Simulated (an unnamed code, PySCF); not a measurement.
# How long does M06-2X take for C4H7?

C4H7 (SMILES C[C]1CC1) has 11 atoms, and is taken here as neutral and with spin multiplicity 2. A run at the M06-2X/def2-TZVP level (166 basis functions) needed 19 s in PySCF, on 1 thread of an Intel Xeon Platinum 8488C (Sapphire Rapids).

Neighbour distances: C–C 1.46 to 1.52 Å, C–H 1.08 to 1.10 Å. Single points, computed with the unnamed code. Settings: unrestricted. Hardware for each run: 2 threads of an AMD EPYC (Zen 3).

| Method | Basis | Energy (hartree) | Notes |
| --- | --- | --- | --- |
| r²SCAN-D4 | def2-SVP (91 functions) | −156.32530 | no search from other starts |
| HF | STO-3G (27 functions) | −153.60057 |  |

Another geometry was used too. Neighbour distances: C–C 1.46 to 1.53 Å, C–H 1.10 to 1.11 Å. Single point, run with PySCF 2.14.0 (with in-house routines). Settings: def2-TZVP (166 functions); unrestricted; density fitting. M06-2X took 19 s on 1 thread of an Intel Xeon Platinum 8488C (Sapphire Rapids). Result: energy −156.51088 hartree, dipole 0.53 D.

The r²SCAN-D4/def2-SVP run was launched with `dft run input.yaml --threads 2 --pin off --max-ram 4350MiB --events-out events.jsonl --progress --plain --runs-dir runs`.

Each time is the wall time of a single run on a shared host, where other jobs can slow it. The unnamed code was a development build of December 2026. Results belong to these settings; their convergence is not shown here.
